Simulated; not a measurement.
What PBE and HSE06 cost for Zn17Se15

The system is a supercell of composition Zn17Se15 with a charge of −1 per cell. A run at the HSE06 level (32 atoms, 1×1×1 shifted k mesh) took 2.3 min, on 8 threads of an Intel Xeon 6975P-C (Granite Rapids), building on an earlier run. Every run below took under five minutes.

Cell: 32 atoms, edges of 9.812 Å, angles of 109.5°, 22.72 Å³ per atom. Single points with forces, run with an electronic-structure code. Settings: a 1×1×1 shifted k mesh; spin-polarised; total moment held. Each one ran with 8 threads of an Intel Xeon 6975P-C (Granite Rapids).

Method  Basis                         Gap (eV)  Largest force (eV/Å)  Net moment (μB)  Wall time  Notes
LDA     PAW (an earlier set), 420 eV  0.23      0.234                 1.00             7.5 s
PBE     PAW (an earlier set), 550 eV  0.39      0.016                 1.00             11 s
r²SCAN  PAW (an earlier set), 500 eV  0.73      0.134                 1.00             15 s
HSE06   PAW (an earlier set), 420 eV  –         0.168                 –                2.3 min    started from an earlier run; also populations, field gradients and analysis of states

No ratio to PBE is drawn for r²SCAN or HSE06, since the runs differ in settings. At one k point in this cell, the results of HSE06 may be off.

The HSE06 run was launched with:
    dft run input.yaml --threads 8 --pin off --max-ram 18841MiB --backend cpu --events-out ev --progress --plain --runs-dir out

Each time is the wall time of a single run on a shared host, where other jobs can slow it. The program was a development build of December 2026, and later builds may differ in speed. With spin, its times can include a search for a lower state. Gaps lie between the cell's highest filled and lowest empty level on the k mesh. The 1×1×1 mesh is coarse, and a denser one would cost more. Results belong to these settings; their convergence is not shown here.
